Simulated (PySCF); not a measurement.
# How long does B3LYP take for C3H6BBrO2?

C3H6BBrO2 (SMILES CC(Br)=CB(O)O) has 13 atoms, and is taken here as neutral and with spin multiplicity 1. A run at the B3LYP/def2-SVP level (146 basis functions) took 7.9 s in PySCF, on 1 thread of an Arm Neoverse V1. Every run below took under ten seconds.

Neighbour distances include: C–Br 1.93 Å, B–O 1.34 to 1.36 Å, C–C 1.33 to 1.49 Å, B–C 1.59 Å. Single points, computed with PySCF 2.14.0 (with in-house routines). Settings: density fitting. Each run used 1 thread of an Arm Neoverse V1.

| Method | Basis | Energy (hartree) | HOMO–LUMO gap (eV) | Dipole (D) | Wall time | Notes |
| --- | --- | --- | --- | --- | --- | --- |
| B97-D | pcseg-1 (141 functions) | −2868.26302 | 4.67 | 4.25 | 7.0 s | continuum solvent, benzene |
| B3LYP | def2-SVP (146 functions) | −2867.00022 | 6.27 | 4.52 | 7.9 s | continuum solvent, acetone |

No cost ratio is given, since the runs differ in settings.

Times are wall-clock times, each measured once on a shared host, where other jobs can slow it. The results hold for the settings shown, and need not be converged.
